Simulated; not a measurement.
What r²SCAN and CCSD(T) cost for GaSi2NH6Cl2

GaSi2NH6Cl2 (SMILES [SiH3][N]([SiH2]Cl)[GaH][Cl]) has 12 atoms, and is taken here as neutral and with spin multiplicity 1. A run at the CCSD(T)/def2-SVP level (148 basis functions) took 47 s, on 2 threads of an Arm Neoverse V1. Every run below took under a minute.

Neighbour distances include: Ga–Cl 2.16 Å, Ga–N 1.84 Å, Si–Cl 2.08 Å, Si–N 1.75 to 1.76 Å. Single points, computed with an electronic-structure code. Each one ran with 2 threads of an Arm Neoverse V1.

Method   Basis                       Energy (hartree)  Correlation energy (hartree)  HOMO–LUMO gap (eV)  Dipole (D)  Wall time  Notes
PBE0     def2-SVPD (208 functions)   −3481.15934       –                             6.56                2.04        15 s       also forces
MP2      def2-TZVPP (331 functions)  −3479.37554       −1.05914                      –                   –           21 s       30 frozen orbitals
CCSD(T)  def2-SVP (148 functions)    −3478.39740       −0.92084                      –                   –           47 s       30 frozen orbitals

No ratio to PBE0/def2-SVPD is drawn for MP2/def2-TZVPP or CCSD(T)/def2-SVP, since the runs differ in settings.

Another geometry was used too. Neighbour distances include: Ga–Cl 2.07 Å, Ga–N 1.88 Å, Si–Cl 2.00 Å, Si–N 1.73 to 1.75 Å. Single point, run with an electronic-structure code. Settings: def2-SVP (148 functions); no search from other starts. r²SCAN-D4 took 4.8 s on 2 threads of an Arm Neoverse V1. Result: energy −3481.85482 hartree, HOMO–LUMO gap 5.02 eV.

The CCSD(T)/def2-SVP run was launched with:
    dft run input.yaml --threads 2 --pin off --max-ram 6090MiB --events-out events.jsonl --progress --plain --runs-dir runs

Times are wall-clock times, each measured once on a host shared with other jobs, which makes it rough. The program was a development build of December 2026, and later builds may differ in speed. Unless noted, its times include a search for a lower state from other starts. Results belong to these settings; their convergence is not shown here.
